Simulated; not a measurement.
# The cost of calculations on Hf5Cl2

The system is a crystal of composition Hf5Cl2. A run at the r²SCAN level (14 atoms, 12×12×1 k mesh) took 79 s, on 1 thread of an Intel Xeon 6975P-C (Granite Rapids). Every run below took under five minutes.

Cell: 14 atoms, space group P6_3/mmc, edges of 3.294, 3.294 and 35.263 Å, angles of 90°, 90° and 120°, 23.67 Å³ per atom. Single points with forces and stress, computed with an electronic-structure code. Settings: no spin polarisation. Each one ran with 1 thread of an Intel Xeon 6975P-C (Granite Rapids).

| Method | Basis | k mesh | Gap (eV) | Pressure (GPa) | Largest force (eV/Å) | Wall time |
| --- | --- | --- | --- | --- | --- | --- |
| PBE | PAW, 420 eV | 6×6×1 | none | 0.1 | 0.017 | 13 s |
| r²SCAN | PAW, 500 eV | 12×12×1 | none | −1.1 | 0.144 | 79 s |

No ratio is drawn from the two times, since the runs differ in settings.

The r²SCAN run was launched with `dft run input.yaml --threads 1 --pin off --max-ram 2560MiB --backend cpu --events-out ev --progress --plain --runs-dir out`.

Times are wall-clock times, each measured once on a host shared with other jobs, which makes it rough. The program was a development build of December 2026, and later builds may differ in speed. Results belong to these settings; their convergence is not shown here.
